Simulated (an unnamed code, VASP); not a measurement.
# The cost of calculations on CdTeO3

The system is a crystal of composition CdTeO3. A relaxation of cell and atoms at the r²SCAN+rVV10 level (5 atoms, 6×6×6 k mesh) needed 8.6 min in VASP, with 1 MPI rank on an AMD EPYC (Zen 5).

Starting cell: 5 atoms, space group Pm-3m, edges of 4.126 Å, angles of 90°, 14.05 Å³ per atom. Relaxation of cell and atoms, computed with VASP 6.6.1. Settings: plane waves to 660 eV with PAW (Cd, O, Te); a 6×6×6 k mesh; no spin polarisation. r²SCAN+rVV10 took 8.6 min with 1 MPI rank on an AMD EPYC (Zen 5). Result: relaxed volume 13.93 Å³/atom, no gap.

The time of r²SCAN+rVV10 includes a first relaxation with PBE, which took 86 s.

Starting cell: 5 atoms, space group Pm-3m, edges of 4.358 Å, angles of 90°, 16.56 Å³ per atom. Relaxation of cell and atoms, run with the unnamed code. Settings: plane waves to 420 eV with PAW; a 6×6×6 k mesh; no spin polarisation; PBEsol. Result: relaxed volume 14.05 Å³/atom, no gap.

Each step of the r²SCAN+rVV10 run was launched with `mpirun -np 1 vasp_std > vasp.out`.

Each time is the wall time of a single run on a host shared with other jobs, which makes it rough. The results hold for the settings shown, and need not be converged.
